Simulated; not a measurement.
# How long does ωB97 take for ZnSiNH5O?

ZnSiNH5O has 9 atoms, and is taken here with a charge of +1 and with spin multiplicity 2. A run at the ωB97/def2-TZVPP level (238 basis functions) took 7.5 s, on 4 threads of an Intel Xeon 6975P-C (Granite Rapids).

Neighbour distances include: Si–O 1.65 Å, Si–N 1.70 Å, Si–H 1.49 Å, O–H 0.96 Å. No bond of normal length joins SiNH5O and Zn, which come within 3.55 Å. Single point, run with an electronic-structure code. Settings: cc-pVTZ (232 functions); unrestricted; density fitting. r²SCAN took 13 s on 4 threads of an Intel Xeon 6975P-C (Granite Rapids). Result: energy −2201.63019 hartree.

Another geometry was used too. Neighbour distances include: Si–O 1.65 Å, Si–N 1.69 Å, Si–H 1.46 to 1.52 Å, O–H 0.97 Å. No bond of normal length joins SiNH5O and Zn, which come within 3.55 Å. The geometry need not be a minimum. Single point, run with an electronic-structure code. Settings: def2-TZVPP (238 functions); unrestricted. ωB97 took 7.5 s on 4 threads of an Intel Xeon 6975P-C (Granite Rapids). Result: energy −2201.80161 hartree.

The ωB97/def2-TZVPP run was launched with `dft run in.yaml --threads 4 --pin off --events-out ev --progress --plain --max-ram 10444MiB`.

Times are wall-clock times, each measured once on a shared host, where other jobs can slow it. The times of the program are those of a development build of December 2026. Unless noted, its times include a search for a lower state from other starts. The results hold for the settings shown, and need not be converged.
